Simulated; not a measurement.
What HF and r²SCAN cost for C3H5ClNa

C3H5ClNa (SMILES CC[C]1[Na]<-[Cl]1) has 10 atoms, and is taken here as neutral and with spin multiplicity 2. A run at the r²SCAN-D4/def2-SVP level (100 basis functions) took 7.2 s, on 2 threads of an Intel Xeon at 2.5 GHz (Skylake/Cascade Lake). Every run below took under ten seconds.

Neighbour distances include: Na–Cl 2.63 Å, C–Cl 1.78 Å, Na–C 2.26 Å, C–C 1.50 to 1.52 Å. Single points, run with an electronic-structure code. Settings: unrestricted. Hardware for each run: 2 threads of an Intel Xeon at 2.5 GHz (Skylake/Cascade Lake).

Method     Basis                     Energy (hartree)  Wall time  Notes
r²SCAN-D4  def2-SVP (100 functions)  −739.32691        7.2 s      no search from other starts
HF         STO-3G (38 functions)     −729.50699        0.79 s

No cost ratio is given, since the runs differ in settings.

The r²SCAN-D4/def2-SVP run was launched with:
    dft run input.yaml --threads 2 --pin off --max-ram 4350MiB --events-out events.jsonl --progress --plain --runs-dir runs

Times are wall-clock times, each measured once on a shared host, where other jobs can slow it. The times of the program are those of a development build of December 2026. Unless noted, its times include a search for a lower state from other starts. Results belong to these settings; their convergence is not shown here.
